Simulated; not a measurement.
# CH8BGeInSe at 8 levels of theory: results, times and hardware

CH8BGeInSe has 13 atoms, and is taken here with a charge of +1 and with spin multiplicity 2. A run at the CCSD(T)/def2-TZVPP level (320 basis functions) finished in 3.1 min, on one NVIDIA H100 GPU and 2 threads of an AMD EPYC 7R13 (Zen 3). Every run below took under five minutes.

Neighbour distances include: In–Se 2.97 Å, Ge–Se 2.42 Å, In–B 2.26 Å, C–Se 1.96 Å. Single points, computed with an electronic-structure code. Settings: unrestricted; core potential. Each run used one NVIDIA H100 GPU and 2 threads of an AMD EPYC 7R13 (Zen 3).

| Method | Basis | Energy (hartree) | Correlation energy (hartree) | Wall time | Notes |
| --- | --- | --- | --- | --- | --- |
| PBE-D4 | def2-TZVPP (320 functions) | −4735.37360 | – | 18 s |  |
| r²SCAN-D4 | def2-TZVPP (320 functions) | −4736.15388 | – | 19 s |  |
| B3LYP-D4 | def2-TZVPP (320 functions) | −4736.31809 | – | 15 s |  |
| PBE0-D4 | def2-TZVPP (320 functions) | −4735.51464 | – | 13 s |  |
| ωB97M-V | def2-TZVPP (320 functions) | −4735.77361 | – | 13 s |  |
| B2PLYP | def2-TZVPP (320 functions) | −4735.09895 | – | 7.5 s | 24 frozen orbitals |
| MP2 | def2-QZVPP (614 functions) | −4733.27319 | −1.84964 | 23 s | 24 frozen orbitals |
| CCSD(T) | def2-TZVPP (320 functions) | −4732.49528 | −1.16543 | 3.1 min | 24 frozen orbitals |

No ratio to PBE-D4/def2-TZVPP is drawn for the higher levels, because of different settings or searches for a lower state.

The CCSD(T)/def2-TZVPP run was launched with `dft run in.yaml --threads 2 --pin off --events-out ev --progress --plain --max-ram 32768MiB --backend cuda --devices 0, --max-vram 18GiB`.

Times are wall-clock times, each measured once on a host shared with other jobs, which makes it rough. Other jobs may have used the GPU too. The times of the program are those of a development build of December 2026. Unless noted, its times include a search for a lower state from other starts. Results belong to these settings; their convergence is not shown here.
